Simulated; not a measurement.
# CH3S2: results and run times by method

CH3S2 has 6 atoms, and is taken here as neutral and with spin multiplicity 2. A run at the CCSD(T)/def2-TZVPP level (157 basis functions) finished in 99 s, on 2 threads of an Arm Neoverse V2.

Neighbour distances: S–S 2.48 Å, C–S 1.67 Å, S–H 1.34 to 1.36 Å. Single points, run with an electronic-structure code. Settings: def2-TZVPP (157 functions); unrestricted. Hardware for each run: 2 threads of an Arm Neoverse V2.

| Method | Energy (hartree) | Correlation energy (hartree) | Wall time | Notes |
| --- | --- | --- | --- | --- |
| PBE-D4 | −835.69686 | – | 6.0 s |  |
| r²SCAN-D4 | −836.00601 | – | 11 s |  |
| B3LYP-D4 | −836.12228 | – | 6.0 s |  |
| PBE0-D4 | −835.75087 | – | 7.0 s |  |
| ωB97M-V | −835.99399 | – | 20 s |  |
| CCSD(T) | −835.02884 | −0.56017 | 99 s | 11 frozen orbitals |

No ratio to PBE-D4 is drawn for the higher levels, because of different settings or searches for a lower state. ⟨S²⟩ of the unrestricted determinant reaches 1.64, against 0.75 for a pure spin state. The T1 diagnostic reaches 0.045, so coupled cluster is less dependable here than usual.

The CCSD(T) run was launched with `dft run in.yaml --threads 2 --pin off --events-out ev --progress --plain --max-ram 4352MiB`.

Times are wall-clock times, each measured once on a shared host, where other jobs can slow it. The times of the program are those of a development build of December 2026. Unless noted, its times include a search for a lower state from other starts. Results belong to these settings; their convergence is not shown here.
